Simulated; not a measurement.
Timings for C5H10Si2: HF and r²SCAN

C5H10Si2 (SMILES C#C[SiH2][SiH2]CC=C) has 17 atoms, and is taken here as neutral and with spin multiplicity 1. A run at the r²SCAN-D4/def2-SVP level (156 basis functions) finished in 2.6 s, on 4 threads of an Arm Neoverse V2. Every run below took under ten seconds.

Neighbour distances include: Si–Si 2.32 Å, Si–C 1.85 to 1.92 Å, C–C 1.20 to 1.48 Å, Si–H 1.47 Å. Single points, computed with an electronic-structure code. Each run used 4 threads of an Arm Neoverse V2.

Method     Basis                     Energy (hartree)  Wall time  Notes
r²SCAN-D4  def2-SVP (156 functions)  −774.94068        2.6 s      no search from other starts
HF         STO-3G (53 functions)     −763.96881        0.20 s

No cost ratio is given, since the runs differ in settings.

The r²SCAN-D4/def2-SVP run was launched with:
    dft run input.yaml --threads 4 --pin off --max-ram 7830MiB --events-out events.jsonl --progress --plain --runs-dir runs

Times are wall-clock times, each measured once on a shared host, where other jobs can slow it. The times of the program are those of a development build of December 2026. Unless noted, its times include a search for a lower state from other starts. Results belong to these settings; their convergence is not shown here.
